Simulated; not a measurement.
# The cost of calculations on CH7BSiSn

CH7BSiSn has 11 atoms, and is taken here as neutral and with spin multiplicity 1. A run at the CCSD(T)/def2-SVP level (107 basis functions) took 8.7 s, on 2 threads of an Arm Neoverse V2.

Neighbour distances include: Sn–Si 2.76 Å, B–Sn 2.58 Å, Si–C 1.93 Å, B–Si 2.17 Å. Single points, computed with an electronic-structure code. Settings: core potential. Each run used 2 threads of an Arm Neoverse V2.

| Method | Basis | Energy (hartree) | Correlation energy (hartree) | HOMO–LUMO gap (eV) | Dipole (D) | Wall time | Notes |
| --- | --- | --- | --- | --- | --- | --- | --- |
| PBE0 | def2-TZVPD (236 functions) | −570.76052 | – | 4.18 | 0.59 | 8.1 s | also forces |
| MP2 | def2-TZVPP (252 functions) | −569.64114 | −0.74315 | – | – | 5.7 s | 11 frozen orbitals |
| CCSD(T) | def2-SVP (107 functions) | −569.24270 | −0.52548 | – | – | 8.7 s | 11 frozen orbitals |

No ratio to PBE0/def2-TZVPD is drawn for MP2/def2-TZVPP or CCSD(T)/def2-SVP, since the runs differ in settings.

The CCSD(T)/def2-SVP run was launched with `dft run input.yaml --threads 2 --pin off --max-ram 4350MiB --events-out events.jsonl --progress --plain --runs-dir runs`.

Times are wall-clock times, each measured once on a shared host, where other jobs can slow it. The times of the program are those of a development build of December 2026. Unless noted, its times include a search for a lower state from other starts. The results hold for the settings shown, and need not be converged.
